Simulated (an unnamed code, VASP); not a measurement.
# What PBE and HSE06 cost for ThSi3

The system is a crystal of composition ThSi3. A run at the HSE06 level (4 atoms, 6×6×6 k mesh) needed 1.7 min in the unnamed code, on 2 threads of an Arm Neoverse N1.

Cell: 4 atoms, space group Pm-3m, edges of 4.251 Å, angles of 90°, 19.20 Å³ per atom. Single points with forces and stress, run with the unnamed code. Settings: no spin polarisation. Each one ran with 2 threads of an Arm Neoverse N1.

| Method | Basis | k mesh | Gap (eV) | Pressure (GPa) | Wall time | Notes |
| --- | --- | --- | --- | --- | --- | --- |
| PBE | PAW, 420 eV | 8×8×8 | none | 0.0 | 2.5 s |  |
| r²SCAN | PAW, 500 eV | 8×8×8 | none | 0.2 | 8.2 s | also populations and fields on a grid |
| HSE06 | PAW, 420 eV | 6×6×6 | none | −1.0 | 1.7 min | also populations and fields on a grid |

No ratio to PBE is drawn for r²SCAN or HSE06, since the runs differ in settings.

The cell is the same as above. Single points, run with VASP 6.6.1. Settings: no spin polarisation.

| Method | Basis | k mesh | Gap (eV) | Pressure (GPa) | Notes |
| --- | --- | --- | --- | --- | --- |
| PBE | PAW (Si, Th), 500 eV | 8×8×8 | none | 0.1 | also fields on a grid |
| r²SCAN | PAW (Si, Th), 800 eV | 8×8×8 | none | 0.2 |  |
| HSE06 | PAW (Si, Th), 400 eV | 6×6×6 | none | −1.0 | also fields on a grid |

The HSE06 (unnamed code) run was launched with `dft run input.yaml --threads 2 --pin off --max-ram 3072MiB --backend cpu --events-out ev --progress --plain --runs-dir out`.

Each time is the wall time of a single run on a host shared with other jobs, which makes it rough. The unnamed code was a development build of December 2026, and later builds may differ in speed. Results belong to these settings; their convergence is not shown here.
